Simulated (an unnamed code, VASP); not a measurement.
# BaIrO3: LDA and r²SCAN

The system is a crystal of composition BaIrO3. A relaxation of cell and atoms at the r²SCAN level (5 atoms, 6×6×6 k mesh) finished in 3.9 min in the unnamed code, on 1 thread of an Intel Xeon Platinum 8375C (Ice Lake).

Starting cell: 5 atoms, space group R3m, edges of 3.936 Å, angles of 89.8°, 12.19 Å³ per atom. Relaxation of cell and atoms, run with the unnamed code. Further output: populations. Settings: plane waves to 500 eV with PAW; a 6×6×6 k mesh; spin-polarised. r²SCAN took 3.9 min on 1 thread of an Intel Xeon Platinum 8375C (Ice Lake). Result: relaxed volume 13.09 Å³/atom, no gap, net moment 0.84 μB.

Starting cell: 5 atoms, space group Pm-3m, edges of 3.965 Å, angles of 90°, 12.47 Å³ per atom. Relaxation of cell and atoms, run with VASP 6.6.1. Settings: plane waves to 600 eV with PAW (Ba_sv, Ir, O); a 10×10×10 k mesh; no spin polarisation. LDA result: relaxed volume 12.71 Å³/atom, no gap.

The r²SCAN run was launched with `dft run input.yaml --threads 1 --pin off --max-ram 2560MiB --backend cpu --events-out ev --progress --plain --runs-dir out`.

Each time is the wall time of a single run on a shared host, where other jobs can slow it. The unnamed code was a development build of December 2026, and later builds may differ in speed. With spin, its times can include a search for a lower state. Some runs may not have reached the lowest state. The results hold for the settings shown, and need not be converged.
